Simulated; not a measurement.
Timings for SnF3: PBE, RPA@PBE and more

SnF3 has 4 atoms, and is taken here with a charge of −1 and with spin multiplicity 5, which need not be its ground state. A run at the RPA@PBE/def2-TZVPD level (176 basis functions) finished in 6.0 s, on 4 threads of an Arm Neoverse V1, building on an earlier run. Every run below took under ten seconds.

Neighbour distances: Sn–F 2.03 to 2.43 Å. Single points, computed with an electronic-structure code. Settings: unrestricted; no search from other starts. Each run used 4 threads of an Arm Neoverse V1.

Method      Basis                       Energy (hartree)  Correlation energy (hartree)  Wall time  Notes
BLYP-D4     def2-TZVPD (176 functions)  −513.78673        –                             3.1 s      core potential; started from an earlier run
PBE-D4      def2-TZVPD (176 functions)  −513.56864        –                             2.4 s      core potential; started from an earlier run
r²SCAN-D4   def2-TZVPD (176 functions)  −513.80205        –                             6.0 s      core potential; started from an earlier run
HF          STO-3G (42 functions)       −6256.99189       –                             0.60 s
HSE06-D4    def2-TZVPD (176 functions)  −513.53555        –                             4.0 s      core potential; started from an earlier run
PBE0-D4     def2-TZVPD (176 functions)  −513.54864        –                             4.1 s      core potential; started from an earlier run
r²SCAN0-D4  def2-TZVPD (176 functions)  −513.71538        –                             7.5 s      core potential; started from an earlier run
B2PLYP      def2-TZVPD (176 functions)  −513.45513        –                             7.5 s      7 frozen orbitals; core potential; started from an earlier run
MP2         def2-TZVPD (176 functions)  −512.67622        −1.01305                      5.5 s      7 frozen orbitals; core potential; started from an earlier run
RPA@PBE     def2-TZVPD (176 functions)  −513.15413        −1.59949                      6.0 s      7 frozen orbitals; core potential; started from an earlier run

No ratio to PBE-D4/def2-TZVPD is drawn for the higher levels, because of a start from an earlier run. The highest filled level lies above zero in at least one run, where the extra charge is then held only by the finite basis.

The RPA@PBE/def2-TZVPD run was launched with:
    dft run in.yaml --threads 4 --pin off --events-out ev --progress --plain --max-ram 3916MiB

Each time is the wall time of a single run on a shared host, where other jobs can slow it. The times of the program are those of a development build of December 2026. Results belong to these settings; their convergence is not shown here.
